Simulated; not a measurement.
# NbSi10O24 at 3 levels of theory: results, times and hardware

The system is a supercell of composition NbSi10O24 with a charge of −2 per cell. A run at the HSE06 level (35 atoms, 1×1×1 shifted k mesh) finished in 67 s, on 8 threads of an Arm Neoverse V2, building on an earlier run. Every run below took under five minutes.

Cell: 35 atoms, edges of 7.454, 7.454 and 10.042 Å, angles of 70.3°, 70.3° and 71.4°, 13.75 Å³ per atom. Single points with forces, run with an electronic-structure code. Settings: a 1×1×1 shifted k mesh; spin-polarised; total moment held. Hardware for each run: 8 threads of an Arm Neoverse V2.

| Method | Basis | Gap (eV) | Largest force (eV/Å) | Net moment (μB) | Wall time | Notes |
| --- | --- | --- | --- | --- | --- | --- |
| PBE | PAW (an earlier set), 550 eV | 1.04 | 0.026 | 1.00 | 10 s |  |
| r²SCAN | PAW (an earlier set), 500 eV | 1.39 | 0.438 | 1.00 | 16 s |  |
| HSE06 | PAW (an earlier set), 420 eV | 2.36 | 1.237 | 1.00 | 67 s | started from an earlier run; also populations, field gradients and analysis of states |

No ratio to PBE is drawn for r²SCAN or HSE06, since the runs differ in settings.

The HSE06 run was launched with `dft run input.yaml --threads 8 --pin off --max-ram 19783MiB --backend cpu --events-out ev --progress --plain --runs-dir out`.

Each time is the wall time of a single run on a shared host, where other jobs can slow it. The program was a development build of December 2026, and later builds may differ in speed. With spin, its times can include a search for a lower state. Gaps lie between the cell's highest filled and lowest empty level on the k mesh. The 1×1×1 mesh is coarse, and a denser one would cost more. Results belong to these settings; their convergence is not shown here.
